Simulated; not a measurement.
# What PBE and r²SCAN cost for ScH3

The system is a crystal of composition ScH3. A run at the r²SCAN level (8 atoms, 6×6×8 k mesh) finished in 3.3 s, on 1 thread of an AMD EPYC 9R45 (Zen 5).

Cell: 8 atoms, space group P6_3/m, edges of 5.141, 5.141 and 3.193 Å, angles of 90°, 90° and 120°, 9.13 Å³ per atom. Single points with forces and stress, computed with an electronic-structure code. Settings: a 6×6×8 k mesh; no spin polarisation. Hardware for each run: 1 thread of an AMD EPYC 9R45 (Zen 5).
- PBE (plane waves to 420 eV with PAW; also bands on a path, DOS, Bader charges and populations): 36 s; gap 2.43 eV, pressure 0.0 GPa, largest force 0.002 eV/Å
- r²SCAN (plane waves to 500 eV with PAW): 3.3 s; gap 2.77 eV, pressure −0.7 GPa, largest force 0.032 eV/Å

No cost ratio is given, since the runs differ in settings.

The r²SCAN run was launched with `dft run input.yaml --threads 1 --pin off --max-ram 2560MiB --backend cpu --events-out ev --progress --plain --runs-dir out`.

Each time is the wall time of a single run on a host shared with other jobs, which makes it rough. The program was a development build of December 2026, and later builds may differ in speed. Gaps are read on the k mesh, which can miss the band edges. Results belong to these settings; their convergence is not shown here.
